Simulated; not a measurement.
# How long does HSE06 take for Mo2TeS3?

The system is a crystal of composition Mo2TeS3. A run at the HSE06 level (6 atoms, 6×6×2 k mesh) finished in 2.7 min, on 4 threads of an Intel Xeon at 2.7 GHz. Every run below took under five minutes.

Cell: 6 atoms, space group P3m1, edges of 3.259, 3.259 and 12.855 Å, angles of 90°, 90° and 120°, 19.70 Å³ per atom. Single points with forces and stress, computed with an electronic-structure code. Settings: no spin polarisation.

| Method | Basis | k mesh | Gap (eV) | Pressure (GPa) | Largest force (eV/Å) | Wall time | Hardware | Notes |
| --- | --- | --- | --- | --- | --- | --- | --- | --- |
| PBE | PAW, 420 eV | 6×6×2 | 0.24 | 2.3 | 0.210 | 3.8 s | 4 threads, AMD EPYC (Zen 3) |  |
| r²SCAN | PAW, 500 eV | 12×12×2 | 0.27 | 1.2 | 0.055 | 14 s | 4 threads, Intel Xeon at 2.7 GHz | also bands on a path |
| HSE06 | PAW, 420 eV | 6×6×2 | 0.58 | −2.1 | 0.413 | 2.7 min | 4 threads, Intel Xeon at 2.7 GHz | also bands on a path |
| PBE0 | PAW, 420 eV | 6×6×2 | 1.22 | −2.2 | 0.428 | 1.9 min | 4 threads, Arm Neoverse V1 | also bands on a path |

No ratio to PBE is drawn for r²SCAN, HSE06 or PBE0, since the runs differ in hardware and settings. From PBE to HSE06 the gap goes from 0.24 to 0.58 eV.

Starting cell: 6 atoms, space group P3m1, edges of 3.232, 3.232 and 12.472 Å, angles of 90°, 90° and 120°, 18.80 Å³ per atom. Relaxations of cell and atoms, computed with an electronic-structure code. Settings: a 12×12×2 k mesh; no spin polarisation. Each run used 4 threads of an Arm Neoverse V1.

| Method | Basis | Relaxed volume (Å³/atom) | Gap (eV) | Wall time |
| --- | --- | --- | --- | --- |
| PBE-D4 | PAW, 420 eV | 18.94 | 0.28 | 30 s |
| r²SCAN+rVV10 | PAW, 500 eV | 19.70 | 0.27 | 1.7 min |

No ratio is drawn from the two times, since the runs differ in settings.

The HSE06 run was launched with `dft run input.yaml --threads 4 --pin off --max-ram 4608MiB --backend cpu --events-out ev --progress --plain --runs-dir out`.

Times are wall-clock times, each measured once on a shared host, where other jobs can slow it. The times of the program are those of a development build of December 2026. Gaps are read on the k mesh, which can miss the band edges. The results hold for the settings shown, and need not be converged.
